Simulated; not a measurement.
# Timings for C2H7GaO: LDA, CCSD(T) and more

C2H7GaO (SMILES CO[CH2][GaH2]) has 11 atoms, and is taken here as neutral and with spin multiplicity 1. A run at the CCSD(T)/def2-TZVPP level (239 basis functions) finished in 2.7 min, on 4 threads of an Arm Neoverse V1. Every run below took under five minutes.

Neighbour distances: Ga–C 1.99 Å, C–O 1.40 to 1.42 Å, Ga–H 1.57 Å, C–H 1.09 to 1.10 Å. Single points, run with an electronic-structure code. Each one ran with 4 threads of an Arm Neoverse V1.

| Method | Basis | Energy (hartree) | Correlation energy (hartree) | HOMO–LUMO gap (eV) | Dipole (D) | Wall time | Notes |
| --- | --- | --- | --- | --- | --- | --- | --- |
| LDA | def2-TZVPP (239 functions) | −2076.17173 | – | 3.51 | – | 1.2 s |  |
| revPBE-D4 | def2-TZVPP (239 functions) | −2080.34431 | – | 3.78 | – | 1.8 s |  |
| B97M-V | def2-TZVPP (239 functions) | −2080.12354 | – | 4.24 | – | 9.5 s |  |
| r²SCAN-D4 | def2-TZVPP (239 functions) | −2080.41320 | – | 4.31 | 1.57 | 4.6 s | also forces |
| HSE06-D4 | def2-TZVPP (239 functions) | −2080.07346 | – | 5.35 | – | 3.1 s |  |
| PBE0-D4 | def2-TZVPP (239 functions) | −2080.08313 | – | 6.12 | – | 2.9 s |  |
| ωB97X-V | def2-TZVPP (239 functions) | −2080.28899 | – | 10.50 | – | 8.0 s |  |
| B2PLYP | def2-TZVPP (239 functions) | −2080.01925 | – | – | – | 5.0 s | 12 frozen orbitals |
| MP2 | def2-QZVPP (470 functions) | −2079.09316 | −1.11062 | – | – | 24 s | 12 frozen orbitals |
| RPA@PBE | def2-TZVPP (239 functions) | −2079.21128 | −1.33959 | – | – | 4.9 s | 12 frozen orbitals |
| CCSD(T) | def2-TZVPP (239 functions) | −2078.81981 | −0.88533 | – | – | 2.7 min | 12 frozen orbitals |

With matching settings and hardware, B2PLYP/def2-TZVPP took about 4.1 times as long as LDA/def2-TZVPP, RPA@PBE/def2-TZVPP about 4.1 times and CCSD(T)/def2-TZVPP about 140 times. No ratio to LDA/def2-TZVPP is drawn for r²SCAN-D4/def2-TZVPP or MP2/def2-QZVPP, since the runs differ in settings.

The CCSD(T)/def2-TZVPP run was launched with `dft run in.yaml --threads 4 --pin off --events-out ev --progress --plain --max-ram 10444MiB`.

Times are wall-clock times, each measured once on a host shared with other jobs, which makes it rough. The times of the program are those of a development build of December 2026. Unless noted, its times include a search for a lower state from other starts. The results hold for the settings shown, and need not be converged.
